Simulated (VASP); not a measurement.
# Au (Im-3m) in VASP: elastic constants with PBEsol

Aim: the elastic constants of Au with PBEsol.

All numbers are computed with VASP 6.6.1; they aren't measurements. Logs are shortened: lines on timing, memory, paths and dates and some standing lists are left out, and cuts for length are marked.

### Step 1. Starting point

It takes space group Im-3m (No. 229, cubic). Conventional cell: a = 3.315 Å, b = 3.315 Å, c = 3.315 Å, α = 90.00°, β = 90.00°, γ = 90.00°. Au (site symmetry m-3m) has 8 Au at 2.87 Å as nearest neighbours.

This isn't the form of Au at room conditions, which is fcc.

### Step 2. Elastic constants, PBEsol

File INCAR:

```
SYSTEM = Au
PREC     = Accurate       ! precision mode
ENCUT    = 600            ! plane-wave cutoff, eV
EDIFF    = 1E-8           ! SCF threshold, eV
ISMEAR   = -1             ! smearing method
SIGMA    = 0.05           ! smearing width, eV
LREAL    = .False.        ! projectors in reciprocal space
LASPH    = .True.         ! aspherical terms in the spheres
NELM     = 60             ! most SCF steps
ALGO     = Fast           ! electronic algorithm
ISIF     = 3              ! what is computed and relaxed
LWAVE    = .False.        ! write WAVECAR
LCHARG   = .False.        ! write CHGCAR
GGA      = PS             ! functional
IBRION   = 6              ! ionic algorithm
NFREE    = 2            
POTIM    = 0.015          ! step
NSW      = 1              ! ionic steps
```

File KPOINTS:

```
regular mesh
0
Gamma
  8 8 8
  0 0 0
```

File POSCAR:

```
Au
1.0
   -1.6572690000      1.6572690000      1.6572690000
    1.6572690000     -1.6572690000      1.6572690000
    1.6572690000      1.6572690000     -1.6572690000
Au
1
Direct
    0.0000000000      0.0000000000      0.0000000000
```

Potentials or basis: VASP PAW PBE potentials, release 64 (Au).

On the command line:

```bash
> cat potpaw_PBE.64/Au/POTCAR > POTCAR
> mpirun -np 1 vasp_std > vasp.out
```

OUTCAR:

```text
SYSTEM = Au
   PREC = Accurate
   ENCUT = 600
   EDIFF = 1E-8
   ISMEAR = -1
   LREAL = .False.
   LASPH = .True.
   NELM = 60
   ISIF = 3
   GGA = PS
   IBRION = 6
   NFREE = 2
   POTIM = 0.015
   NSW = 1

 ion  position               nearest neighbor table
   1  0.000  0.000  0.000-

  LATTYP: Found a body centered cubic cell.
 ALAT       =     3.3145380000

  Lattice vectors:

 A1 = (  -1.6572690000,   1.6572690000,   1.6572690000)
 A2 = (   1.6572690000,  -1.6572690000,   1.6572690000)
 A3 = (   1.6572690000,   1.6572690000,  -1.6572690000)

Analysis of symmetry for initial positions (statically):
=====================================================================
 Subroutine PRICEL returns:
 Original cell was already a primitive cell.

 Routine SETGRP: Setting up the symmetry group for a
 body centered cubic supercell.

 Subroutine GETGRP returns: Found 48 space group operations
 (whereof 48 operations were pure point group operations)
 out of a pool of 48 trial point group operations.

The static configuration has the point symmetry O_h .

Analysis of symmetry for dynamics (positions and initial velocities):
=====================================================================
 Subroutine PRICEL returns:
 Original cell was already a primitive cell.

 Routine SETGRP: Setting up the symmetry group for a
 body centered cubic supercell.

 Subroutine GETGRP returns: Found 48 space group operations
 (whereof 48 operations were pure point group operations)
 out of a pool of 48 trial point group operations.

The dynamic configuration has the point symmetry O_h .

 Subroutine INISYM returns: Found 48 space group operations
 (whereof 48 operations are pure point group operations),
 and found     1 'primitive' translations

----------------------------------------------------------------------------------------

                                     Primitive cell

  volume of cell :      18.2070

  direct lattice vectors                    reciprocal lattice vectors
    -1.657269000  1.657269000  1.657269000     0.000000000  0.301701172  0.301701172
     1.657269000 -1.657269000  1.657269000     0.301701172  0.000000000  0.301701172
     1.657269000  1.657269000 -1.657269000     0.301701172  0.301701172  0.000000000

  length of vectors
     2.870474110  2.870474110  2.870474110     0.426669890  0.426669890  0.426669890

  position of ions in fractional coordinates (direct lattice)
     0.000000000  0.000000000  0.000000000

  ion indices of the primitive-cell ions
   primitive index   ion index
                 1           1

----------------------------------------------------------------------------------------

 KPOINTS: regular mesh

Automatic generation of k-mesh.
 Grid dimensions read from file:
 generate k-points for:    8    8    8

 Generating k-lattice:

  Cartesian coordinates                     Fractional coordinates (reciprocal lattice)
     0.000000000  0.037712647  0.037712647     0.125000000  0.000000000  0.000000000
     0.037712647  0.000000000  0.037712647     0.000000000  0.125000000  0.000000000
     0.037712647  0.037712647  0.000000000     0.000000000  0.000000000  0.125000000

  Length of vectors
     0.053333736  0.053333736  0.053333736

  Shift w.r.t. Gamma in fractional coordinates (k-lattice)
     0.000000000  0.000000000  0.000000000

[... 90 lines left out ...]

 number of electron      10.9999998 magnetization

 Free energy of the ion-electron system (eV)
  ---------------------------------------------------
  ext. energy  EPLUGINS =         0.00000000
  ---------------------------------------------------
  free energy    TOTEN  =        -3.83003757 eV

  energy without entropy =       -3.82082009  energy(sigma->0) =       -3.82542883

------------------------ aborting loop because EDIFF is reached ----------------------------------------

  FORCE on cell =-STRESS in cart. coord.  units (eV):
  Direction    XX          YY          ZZ          XY          YZ          ZX
  --------------------------------------------------------------------------------------
  -------------------------------------------------------------------------------------
  Total       -1.0869212     -1.0869212     -1.0869212      0.0000000     -0.0000000      0.0000000
  in kB      -95.6466206    -95.6466206    -95.6466206      0.0000000     -0.0000000      0.0000000
  external PRESSURE =     -95.6466206 kB  Pullay stress =       0.0000000 kB
[... 86 lines left out ...]
  FREE ENERGIE OF THE ION-ELECTRON SYSTEM (eV)
  ---------------------------------------------------
  free  energy   TOTEN  =        -3.8447287012 eV

  energy  without entropy=       -3.8354905978  energy(sigma->0) =       -3.84010965

[... ionic steps 4 to 12 ...]

--------------------------------------- Ionic step       13  -------------------------------------------

 number of electron      10.9999999 magnetization

------------------------ aborting loop because EDIFF is reached ----------------------------------------
[... 65 lines left out ...]
--------------------------------------- Ionic step       15  -------------------------------------------

 number of electron      10.9999999 magnetization

 Free energy of the ion-electron system (eV)
  ---------------------------------------------------
  ext. energy  EPLUGINS =         0.00000000
  ---------------------------------------------------
  free energy    TOTEN  =        -3.83003800 eV

  energy without entropy =       -3.82082051  energy(sigma->0) =       -3.82542926

 E-fermi :   8.3837     XC(G=0): -12.5012

 val. band max:        8.0556076139   @ k =  -0.3750   0.3750   0.2500
 cond. band min:       8.3951007003   @ k =   0.2500   0.1250   0.1250
 fundamental gap:      0.3394930865
 Fermi energy:         8.3836535223

 k-point     1 :       0.0000    0.0000    0.0000
  band No.  band energies     occupation
      1      -1.0151      2.00000
      2       3.6872      2.00000
      3       3.6872      2.00000
      4       3.6872      2.00000
      5       5.4432      2.00000
      6       5.4432      2.00000
      7      24.6880      0.00000
      8      24.6880      0.00000
      9      24.6880      0.00000
[... 265 lines left out ...]
 k-point    24 :      -0.3750    0.3750    0.2500
  band No.  band energies     occupation
      1       2.6573      2.00000
      2       3.0677      2.00000
      3       4.2837      2.00000
      4       4.7620      2.00000
      5       6.0020      2.00000
      6       8.0556      1.99717
      7      16.2089      0.00000
      8      19.0392      0.00000
      9      21.2897      0.00000

 [... further k-points ...]
[... 5 lines left out ...]
  --------------------------------------------------------------------------------------
  -------------------------------------------------------------------------------------
  Total       -1.0869018     -1.0869018     -1.0869018      0.0000000      0.0000000      0.0000000
  in kB      -95.6449146    -95.6449146    -95.6449146      0.0000000      0.0000000      0.0000000
  external PRESSURE =     -95.6449146 kB  Pullay stress =       0.0000000 kB
[... 16 lines left out ...]
  FREE ENERGIE OF THE ION-ELECTRON SYSTEM (eV)
  ---------------------------------------------------
  free  energy   TOTEN  =        -3.8300380036 eV

  energy  without entropy=       -3.8208205075  energy(sigma->0) =       -3.82542926

 INTERNAL STRAIN TENSORS FROM STRAINED CELLS
 ============================================

 INTERNAL STRAIN TENSOR FOR ION    1 for displacements in x,y,z  (eV/Angst):
          X           Y           Z          XY          YZ          ZX
  --------------------------------------------------------------------------------
  x     0.00000    -0.00000    -0.00000    -0.00000    -0.00000     0.00000
  y    -0.00000     0.00000    -0.00000     0.00000     0.00000    -0.00000
  z     0.00000    -0.00000     0.00000     0.00000    -0.00000    -0.00000

 INTERNAL STRAIN TENSORS FROM DISPLACED ATOMS
 ============================================

 INTERNAL STRAIN TENSOR FOR ION    1 for displacements in x,y,z  (eV/Angst):
          X           Y           Z          XY          YZ          ZX
  --------------------------------------------------------------------------------
  x     0.00000     0.00000     0.00000     0.00000     0.00000     0.00000
  y     0.00000     0.00000     0.00000     0.00000     0.00000     0.00000
  z     0.00000     0.00000     0.00000     0.00000     0.00000     0.00000

 Eigenvectors and eigenvalues of the dynamical matrix
 ----------------------------------------------------

   1 f/i=    0.000000 THz     0.000000 2PiTHz    0.000000 cm-1     0.000000 meV
             X         Y         Z           dx          dy          dz
      0.000000  0.000000  0.000000     0.636881   -0.770962    0.000000

   2 f/i=    0.000000 THz     0.000000 2PiTHz    0.000000 cm-1     0.000000 meV
             X         Y         Z           dx          dy          dz
      0.000000  0.000000  0.000000    -0.770962   -0.636881    0.000000

   3 f/i=    0.000000 THz     0.000000 2PiTHz    0.000000 cm-1     0.000000 meV
             X         Y         Z           dx          dy          dz
      0.000000  0.000000  0.000000     0.000000    0.000000    1.000000

--------------------------------------------------------------------------------------------------------

 ELASTIC MODULI CONTR FROM IONIC RELAXATION (kBar)
 Direction    XX          YY          ZZ          XY          YZ          ZX
 --------------------------------------------------------------------------------
 XX           0.0000      0.0000      0.0000      0.0000      0.0000      0.0000
 YY           0.0000      0.0000      0.0000      0.0000      0.0000      0.0000
 ZZ           0.0000      0.0000      0.0000      0.0000      0.0000      0.0000
 XY           0.0000      0.0000      0.0000      0.0000      0.0000      0.0000
 YZ           0.0000      0.0000      0.0000      0.0000      0.0000      0.0000
 ZX           0.0000      0.0000      0.0000      0.0000      0.0000      0.0000
 --------------------------------------------------------------------------------

 TOTAL ELASTIC MODULI (kBar)
 Direction    XX          YY          ZZ          XY          YZ          ZX
 --------------------------------------------------------------------------------
 XX        1316.5375   1191.4490   1191.4490     -0.0000      0.0000      0.0000
 YY        1191.4490   1316.5375   1191.4490      0.0000     -0.0000     -0.0000
 ZZ        1191.4490   1191.4490   1316.5375     -0.0000      0.0000      0.0000
 XY          -0.0000      0.0000     -0.0000   -686.1366      0.0000      0.0000
 YZ           0.0000     -0.0000      0.0000      0.0000   -686.1366      0.0000
 ZX           0.0000     -0.0000      0.0000      0.0000      0.0000   -686.1366
 --------------------------------------------------------------------------------
```

Run time: 2.1 min. Hardware: 1 thread of Intel Xeon 6975P-C, shared host; peak memory 0.2 GiB.

What came out:

```yaml
Elastic_constants_C11_C12_C44: 122, 110, -69 GPa
Voigt_bulk_modulus: 114 GPa
```

Elastic tensor in Voigt notation (GPa, in the Cartesian axes of the cell as first typed):
```
122 110 110   0   0   0
110 122 110   0   0   0
110 110 122   0   0   0
  0   0   0 -69   0   0
  0   0   0   0 -69   0
  0   0   0   0   0 -69
```

Clamped-ion elastic tensor (GPa):
```
122 110 110   0   0   0
110 122 110   0   0   0
110 110 122   0   0   0
  0   0   0 -69   0   0
  0   0   0   0 -69   0
  0   0   0   0   0 -69
```

Note on the elastic constants: the cell is under a tension of 9.6 GPa (a pressure of −9.6 GPa), the mean of the first three numbers on OUTCAR's first "in kB" line. VASP's IBRION = 6 tables leave the pressure out of the nine constants of the upper-left block (C11, C12, …, C33). This is a convention, and it matters only for a stressed cell: the moduli and the test of stability need the slopes of stress against strain, which include it. So 9.6 GPa was taken from those nine, and the others, such as C44, are unchanged. That makes C11 122 GPa in place of 132, and the Voigt bulk modulus 114 GPa in place of 123. The table in the OUTCAR excerpt is as VASP printed it.

Caveat: the cell is under stress, which shifts elastic constants; the elastic tensor has a negative eigenvalue, so either the cell is unstable as it stands or the mesh is too thin; the PAW data sets were made with another functional, which shifts forces and pressure a little. The run has no spin-orbit coupling, so splittings on Au are missing.
